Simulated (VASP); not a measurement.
# CsB4As3: results and run times by method

The system is a crystal of composition CsB4As3. A run at the HSE06 level (8 atoms, 4×4×1 k mesh) took 7.7 min in VASP, with 1 MPI rank on an AMD EPYC (Zen 5). Every run below took under ten minutes.

Cell: 8 atoms, space group P4/mmm, edges of 3.879, 3.879 and 9.811 Å, angles of 90°, 18.45 Å³ per atom. Single points with forces and stress, computed with VASP 6.6.1. Settings: no spin polarisation.
- PBE (plane waves to 520 eV with PAW (As, B, Cs_sv); 9×9×4 mesh; also fields on a grid): 6.1 min with 1 MPI rank on an Intel Xeon Platinum 8259CL (Cascade Lake); no gap, pressure −5.8 GPa, largest force 2.159 eV/Å
- HSE06 (plane waves to 420 eV with PAW (As, B, Cs_sv); 4×4×1 mesh): 7.7 min with 1 MPI rank on an AMD EPYC (Zen 5); no gap, pressure −8.3 GPa, largest force 2.515 eV/Å

No ratio is drawn from the two times, since the runs differ in hardware and settings. The forces show that the atoms are well away from equilibrium. The time of HSE06 includes a first step with PBE, which took 15 s.

Each step of the HSE06 run was launched with `mpirun -np 1 vasp_std > vasp.out`.

Each time is the wall time of a single run on a shared host, where other jobs can slow it. The 4×4×1 mesh is coarse, and a denser one would cost more. Results belong to these settings; their convergence is not shown here.
